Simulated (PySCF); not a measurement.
# How long does PBE0 take for C7H9NO?

C7H9NO (SMILES C=CC=CC(=C)C(N)=O) has 18 atoms, and is taken here as neutral and with spin multiplicity 1. An NMR calculation at the PBE0/pcSseg-1 level (198 basis functions) took 27 s in PySCF, on 1 thread of an Arm Neoverse V2.

Neighbour distances include: C–O 1.21 Å, C–N 1.36 Å, C–C 1.33 to 1.50 Å, N–H 1.00 to 1.01 Å. NMR calculations, computed with PySCF 2.14.0 (with in-house routines). Settings: pcSseg-1 (198 functions); density fitting. Each one ran with 1 thread of an Arm Neoverse V2.
- OPBE: 37 s; mean C shielding 52.2 ppm, mean H shielding 25.84 ppm, HOMO–LUMO gap 3.11 eV
- PBE0 (also field gradients and a triplet excitation): 27 s; mean C shielding 43.5 ppm, mean H shielding 25.88 ppm, HOMO–LUMO gap 4.80 eV

No cost ratio is given, since the runs differ in settings.

Each time is the wall time of a single run on a shared host, where other jobs can slow it. Results belong to these settings; their convergence is not shown here.
